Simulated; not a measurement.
# How long does r²SCAN take for Li2CrN2?

The system is a crystal of composition Li2CrN2. A run at the r²SCAN level (5 atoms, 12×12×6 k mesh) finished in 11 s, on 1 thread of an Arm Neoverse V2. Every run below took under a minute.

Cell: 5 atoms, space group P-3m1, edges of 2.929, 2.929 and 5.615 Å, angles of 90°, 90° and 120°, 8.34 Å³ per atom. Single points with forces and stress, computed with an electronic-structure code. Settings: a 12×12×6 k mesh; no spin polarisation. Hardware for each run: 1 thread of an Arm Neoverse V2.
- PBE (plane waves to 420 eV with PAW; also fields on a grid): 5.4 s; no gap, pressure −2.3 GPa, largest force 0.141 eV/Å
- r²SCAN (plane waves to 500 eV with PAW): 11 s; no gap, pressure −5.9 GPa, largest force 0.161 eV/Å

No ratio is drawn from the two times, since the runs differ in settings.

The r²SCAN run was launched with `dft run input.yaml --threads 1 --pin off --max-ram 2560MiB --backend cpu --events-out ev --progress --plain --runs-dir out`.

Times are wall-clock times, each measured once on a shared host, where other jobs can slow it. The program was a development build of December 2026, and later builds may differ in speed. The results hold for the settings shown, and need not be converged.
